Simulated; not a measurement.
# ZnHOCl2: results and run times by method

ZnHOCl2 has 5 atoms, and is taken here as neutral and with spin multiplicity 2. A geometry optimisation at the B3LYP-D4/def2-SVP level (86 basis functions) took 53 s, on 2 threads of an Intel Xeon 6975P-C (Granite Rapids).

Neighbour distances at the start: Zn–O 1.82 Å, Cl–Cl 2.07 Å, O–H 0.97 Å. No bond of normal length joins ZnHO and Cl2, which come within 3.43 Å. Geometry optimisation, run with an electronic-structure code. Settings: def2-SVP (86 functions); unrestricted. B3LYP-D4 took 53 s on 2 threads of an Intel Xeon 6975P-C (Granite Rapids). Result: energy −2775.12670 hartree, dipole 1.35 D.

Neighbour distances at the start: Zn–O 1.82 Å, Cl–Cl 2.07 Å, O–H 0.98 Å. No bond of normal length joins ZnHO and Cl2, which come within 3.42 Å. Geometry optimisation, run with an electronic-structure code. Settings: def2-SVP (86 functions); unrestricted. PBE-D4 took 69 s on 2 threads of an AMD EPYC 7R32 (Zen 2). Result: energy −2774.32458 hartree, dipole 2.51 D.

The B3LYP-D4 run was launched with `dft run input.yaml --threads 2 --pin off --max-ram 3072MiB --backend cpu --events-out ev --progress --plain --runs-dir out`.

Times are wall-clock times, each measured once on a host shared with other jobs, which makes it rough. The program was a development build of December 2026, and later builds may differ in speed. Unless noted, its times include a search for a lower state from other starts. The results hold for the settings shown, and need not be converged.
